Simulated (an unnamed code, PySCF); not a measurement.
The cost of calculations on AlSiNH5Br

AlSiNH5Br (SMILES [AlH2][NH][SiH2]Br) has 9 atoms, and is taken here as neutral and with spin multiplicity 1. A run at the CCSD(T)/cc-pVDZ level (102 basis functions) finished in 46 s in the unnamed code, on 1 thread of an Arm Neoverse V1.

Neighbour distances include: Si–Br 2.24 Å, Si–N 1.71 Å, Al–N 1.79 Å, Si–H 1.48 Å. Single points, computed with the unnamed code. Settings: cc-pVDZ (102 functions). Each run used 1 thread of an Arm Neoverse V1.

Method   Energy (hartree)  Correlation energy (hartree)  HOMO–LUMO gap (eV)  Wall time  Notes
BLYP     −3163.87599       –                             4.72                14 s
revPBE   −3163.52940       –                             4.83                14 s
r²SCAN   −3163.79005       –                             5.44                27 s
HF       −3160.69624       –                             12.52               7.2 s
B3LYP    −3163.96161       –                             6.34                18 s
BHLYP    −3163.85422       –                             8.72                19 s
PBE0     −3163.28880       –                             6.83                17 s
MP2      −3161.15813       −0.46189                      –                   8.4 s      20 frozen orbitals
CCSD(T)  −3161.21741       −0.52117                      –                   46 s       20 frozen orbitals

With matching settings and hardware, r²SCAN took about 1.9 times as long as BLYP, PBE0 about 1.2 times and MP2 about 0.60 times. A ratio under one can come from fewer iterations or a quieter host. No ratio to BLYP is drawn for CCSD(T), since the runs differ in settings. MP2 gives 89 % of the correlation energy of CCSD(T).

The geometry is the same as above. Single points, computed with PySCF 2.14.0. Hardware for each run: 1 thread of an Arm Neoverse V1.

Method  Basis                      Energy (hartree)  HOMO–LUMO gap (eV)  Dipole (D)  Notes
BP86    def2-TZVP (183 functions)  −3164.29623       4.96                1.92        also forces
B3LYP   def2-TZVP (183 functions)  −3164.05387       6.45                1.99        also forces
B2PLYP  pcseg-1 (102 functions)    −3162.83845       –                   –           20 frozen orbitals

The CCSD(T)/cc-pVDZ run was launched with:
    dft run input.yaml --threads 1 --pin off --max-ram 2610MiB --events-out events.jsonl --progress --plain --runs-dir runs

Times are wall-clock times, each measured once on a shared host, where other jobs can slow it. The unnamed code was a development build of December 2026, and later builds may differ in speed. Unless noted, its times include a search for a lower state from other starts. The results hold for the settings shown, and need not be converged.
